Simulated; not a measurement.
# C4H2ClFO2 at 3 levels of theory: results, times and hardware

C4H2ClFO2 (SMILES FC1=COC(Cl)=CO1) has 10 atoms, and is taken here as neutral and with spin multiplicity 1. A run at the CCSD(T)/def2-SVP level (126 basis functions) finished in 38 s, on 2 threads of an AMD EPYC 7R43 (Zen 3). Every run below took under a minute.

Neighbour distances include: C–Cl 1.72 Å, C–F 1.32 Å, C–O 1.35 to 1.40 Å, C–C 1.33 to 1.34 Å. Single points, computed with an electronic-structure code. Hardware for each run: 2 threads of an AMD EPYC 7R43 (Zen 3).

| Method | Basis | Energy (hartree) | Correlation energy (hartree) | Wall time | Notes |
| --- | --- | --- | --- | --- | --- |
| MP2 | def2-TZVPP (287 functions) | −862.88755 | −1.50434 | 17 s | 12 frozen orbitals |
| CCSD(T) | def2-SVP (126 functions) | −861.99879 | −1.25832 | 38 s | 12 frozen orbitals |

No ratio is drawn from the two times, since the runs differ in settings.

Another geometry was used too. Neighbour distances include: C–Cl 1.70 Å, C–F 1.33 Å, C–O 1.37 to 1.40 Å, C–C 1.32 to 1.33 Å. Single point, computed with an electronic-structure code. Settings: def2-SVP (126 functions); no search from other starts. r²SCAN-D4 took 3.0 s on 2 threads of an AMD EPYC 7R43 (Zen 3). Result: energy −863.35152 hartree.

The CCSD(T)/def2-SVP run was launched with `dft run input.yaml --threads 2 --pin off --max-ram 4350MiB --events-out events.jsonl --progress --plain --runs-dir runs`.

Each time is the wall time of a single run on a host shared with other jobs, which makes it rough. The program was a development build of December 2026, and later builds may differ in speed. Unless noted, its times include a search for a lower state from other starts. The results hold for the settings shown, and need not be converged.
